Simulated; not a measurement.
# Timings for Si3H4O: HF and r²SCAN

Si3H4O (SMILES [SiH+]=[SiH]O[SiH2]) has 8 atoms, and is taken here with a charge of +1 and with spin multiplicity 2. A run at the r²SCAN-D4/def2-SVP level (88 basis functions) took 2.8 s, on 2 threads of an Intel Xeon Platinum 8259CL (Cascade Lake).

Neighbour distances: Si–Si 2.24 Å, Si–O 1.57 to 1.70 Å, Si–H 1.44 to 1.50 Å. Single points, computed with an electronic-structure code. Settings: unrestricted. Hardware for each run: 2 threads of an Intel Xeon Platinum 8259CL (Cascade Lake).
- r²SCAN-D4 (def2-SVP, 88 functions; no search from other starts): 2.8 s; energy −945.31614 hartree
- HF (STO-3G, 36 functions): 1.5 s; energy −932.72530 hartree

No cost ratio is given, since the runs differ in settings. ⟨S²⟩ of the unrestricted determinant reaches 1.06, against 0.75 for a pure spin state.

The r²SCAN-D4/def2-SVP run was launched with `dft run input.yaml --threads 2 --pin off --max-ram 4350MiB --events-out events.jsonl --progress --plain --runs-dir runs`.

Each time is the wall time of a single run on a shared host, where other jobs can slow it. The times of the program are those of a development build of December 2026. Unless noted, its times include a search for a lower state from other starts. Results belong to these settings; their convergence is not shown here.
